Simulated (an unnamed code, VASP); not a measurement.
# What HSE06 cost for Pb23O48

The system is a supercell of composition Pb23O48 with a charge of −4 per cell. A run at the HSE06 level (71 atoms, 1×1×1 shifted k mesh) finished in 20 s in the unnamed code, on one NVIDIA GB200 GPU and 8 threads of an Arm Neoverse V2.

Cell: 71 atoms, edges of 9.994, 9.994 and 10.229 Å, angles of 90°, 14.39 Å³ per atom. Single point with forces, populations and analysis of states, run with the unnamed code. Settings: plane waves to 420 eV with PAW; a 1×1×1 shifted k mesh; no spin polarisation; symmetry off. HSE06 took 20 s on one NVIDIA GB200 GPU and 8 threads of an Arm Neoverse V2. Result: gap 1.48 eV, largest force 0.738 eV/Å.

The forces show that the atoms are well away from equilibrium.

Cell: 71 atoms, edges of 9.994, 9.994 and 10.229 Å, angles of 90°, 14.39 Å³ per atom. Its atoms' positions may differ from those above. Single point with forces and stress, run with VASP 6.6.1. Settings: plane waves to 520 eV with PAW (O, Pb_d); a 1×1×1 shifted k mesh; no spin polarisation; symmetry off. PBEsol result: largest force 0.080 eV/Å.

The HSE06 run was launched with `dft run in.yaml --threads 8 --pin off --max-ram 118750MiB --runs-dir r --events-out ev --progress --plain --backend cuda --devices 0, --max-vram 170GiB`.

Each time is the wall time of a single run on a shared host, where other jobs can slow it. Other jobs may have used the GPU too. The unnamed code was a development build of December 2026, and later builds may differ in speed. Gaps lie between the cell's highest filled and lowest empty level on the k mesh. Results belong to these settings; their convergence is not shown here.
